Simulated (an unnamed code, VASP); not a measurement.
What r²SCAN cost for CsBS2

The system is a crystal of composition CsBS2. A relaxation of cell and atoms at the r²SCAN+rVV10 level (4 atoms, 8×8×8 k mesh) finished in 1.7 min in the unnamed code, on 2 threads of an Arm Neoverse N1.

Starting cell: 4 atoms, space group R-3m, edges of 7.923 Å, angles of 24.3°, 18.58 Å³ per atom. Relaxation of cell and atoms, computed with the unnamed code. Further output: fields on a grid. Settings: plane waves to 500 eV with PAW; an 8×8×8 k mesh; no spin polarisation. r²SCAN+rVV10 took 1.7 min on 2 threads of an Arm Neoverse N1. Result: relaxed volume 19.19 Å³/atom, gap 0.73 eV.

The cell is the same as at the start above. Single point with forces and stress, computed with VASP 6.6.1. Settings: plane waves to 500 eV with PAW (B, Cs_sv, S); a 6×6×6 k mesh; no spin polarisation; PBEsol. Result: gap 0.39 eV, pressure 0.3 GPa, largest force 0.029 eV/Å.

The r²SCAN+rVV10 run was launched with:
    dft run input.yaml --threads 2 --pin off --max-ram 2211MiB --backend cpu --events-out ev --progress --plain --runs-dir out

Each time is the wall time of a single run on a host shared with other jobs, which makes it rough. The times of the unnamed code are those of a development build of December 2026. Gaps are read on the k mesh, which can miss the band edges. Results belong to these settings; their convergence is not shown here.
